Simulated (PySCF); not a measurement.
# C3H7BrF2Si at 2 levels of theory: results, times and hardware

C3H7BrF2Si (SMILES CC(CF)[SiH](F)Br) has 14 atoms, and is taken here as neutral and with spin multiplicity 1. A TDDFT calculation at the B3LYP/def2-SVPD level (227 basis functions) finished in 1.8 min in PySCF, on 1 thread of an Arm Neoverse N1.

Neighbour distances include: Si–Br 2.20 Å, Si–F 1.61 Å, Si–C 1.90 Å, C–F 1.38 Å. TDDFT calculation with polarisability and fields on a grid, run with PySCF 2.14.0 (with in-house routines). Settings: def2-SVPD (227 functions); density fitting. B3LYP (8 singlets and 3 triplets) took 1.8 min on 1 thread of an Arm Neoverse N1. Result: lowest singlet excitation 6.92 eV, HOMO–LUMO gap 7.95 eV.

The geometry is the same as above. NMR calculation with field gradients, computed with PySCF 2.14.0 (with in-house routines). Settings: pcSseg-1 (185 functions); density fitting. PBE0 took 54 s on 1 thread of an Arm Neoverse N1. Result: mean C shielding 141.6 ppm, mean H shielding 28.70 ppm, HOMO–LUMO gap 8.66 eV.

Times are wall-clock times, each measured once on a host shared with other jobs, which makes it rough. Results belong to these settings; their convergence is not shown here.
